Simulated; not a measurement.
# The cost of calculations on CH3F3STi

CH3F3STi has 9 atoms, and is taken here with a charge of +1 and with spin multiplicity 2. A run at the CCSD(T)/def2-SVP level (120 basis functions) took 6.5 s, on one NVIDIA H100 GPU and 2 threads of an AMD EPYC 7R13 (Zen 3), building on an earlier run. Every run below took under a minute.

Neighbour distances: Ti–S 2.25 Å, Ti–F 1.73 to 1.74 Å, C–S 1.83 Å, C–H 1.10 Å. Single points, run with an electronic-structure code. Settings: unrestricted; no search from other starts.

| Method | Basis | Energy (hartree) | Correlation energy (hartree) | Wall time | Hardware | Notes |
| --- | --- | --- | --- | --- | --- | --- |
| PBE-D4 | def2-TZVP (224 functions) | −1586.47142 | – | 6.0 s | 2 threads, AMD EPYC 7R13 (Zen 3) | started from an earlier run |
| HF | def2-TZVP (224 functions) | −1583.93548 | – | 16 s | 2 threads, AMD EPYC 7R13 (Zen 3) | started from an earlier run |
| PBE0-D4 | def2-TZVP (224 functions) | −1586.49336 | – | 12 s | 2 threads, AMD EPYC 7R13 (Zen 3) |  |
| CCSD(T) | def2-SVP (120 functions) | −1584.43917 | −1.20268 | 6.5 s | 1 × NVIDIA H100 + 2 threads, AMD EPYC 7R13 (Zen 3) | 14 frozen orbitals; started from an earlier run |

No ratio to PBE-D4/def2-TZVP is drawn for PBE0-D4/def2-TZVP or CCSD(T)/def2-SVP, since the runs differ in hardware or settings.

The CCSD(T)/def2-SVP run was launched with `dft run in.yaml --threads 2 --pin off --events-out ev --progress --plain --max-ram 20480MiB --backend cuda --devices 0, --max-vram 18GiB`.

Times are wall-clock times, each measured once on a shared host, where other jobs can slow it. Other jobs may have used the GPU too. The times of the program are those of a development build of December 2026. The results hold for the settings shown, and need not be converged.
